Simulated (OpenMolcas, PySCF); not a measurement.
How long does CCSD(T) take for S2F2?

S2F2 (SMILES FSSF) has 4 atoms, and is taken here as neutral and with spin multiplicity 3, which need not be its ground state. A run at the CCSD(T)/ANO-RCC-VDZP level (64 basis functions) finished in 58 s in PySCF, on 1 thread of an Arm Neoverse V1.

Neighbour distances: S–S 1.89 Å, S–F 1.63 Å. Single points, computed with PySCF 2.14.0. Settings: unrestricted. Each run used 1 thread of an Arm Neoverse V1.

Method   Basis                        Energy (hartree)  Correlation energy (hartree)  Dipole (D)  Wall time  Notes
PBE      STO-3G (28 functions)        −983.51440        –                             0.12        13 s
SVWN5    STO-3G (28 functions)        −979.97783        –                             0.09        6.9 s
r²SCAN   STO-3G (28 functions)        −983.98571        –                             0.28        16 s
B3LYP    STO-3G (28 functions)        −984.02537        –                             0.40        11 s
M06-2X   STO-3G (28 functions)        −984.05244        –                             0.64        17 s
PBE0     STO-3G (28 functions)        −983.63237        –                             0.42        9.6 s
B2PLYP   STO-3G (28 functions)        −983.49395        –                             –           12 s       12 frozen orbitals
MP2      STO-3G (28 functions)        −982.15567        −0.07992                      –           0.86 s     12 frozen orbitals
CCSD(T)  ANO-RCC-MB (28 functions)    −995.88756        −0.11202                      –           2.8 s      12 frozen orbitals; sfX2C
CCSD(T)  ANO-RCC-VDZP (64 functions)  −996.84814        −0.69856                      –           58 s       12 frozen orbitals; sfX2C

On like hardware and at like settings, r²SCAN/STO-3G took about 1.3 times as long as PBE/STO-3G, PBE0/STO-3G about 0.76 times and B2PLYP/STO-3G about as long. A ratio under one can come from fewer iterations or a quieter host. No ratio to PBE/STO-3G is drawn for MP2/STO-3G, CCSD(T)/ANO-RCC-MB or CCSD(T)/ANO-RCC-VDZP, because of different settings or a very short run.

The geometry is the same as above. Single points, computed with OpenMolcas 26.06. Settings: STO-3G (28 functions); unrestricted. Each one ran with 1 thread of an Arm Neoverse V2.

Method  Energy (hartree)  Dipole (D)
SVWN5   −979.97783        0.09
r²SCAN  −983.98575        0.28
HF      −982.13006        1.61
B3LYP   −984.02537        0.40

The CCSD(T)/ANO-RCC-VDZP run was launched with:
    OMP_NUM_THREADS=1 python calc.py

Times are wall-clock times, each measured once on a shared host, where other jobs can slow it. Results belong to these settings; their convergence is not shown here.
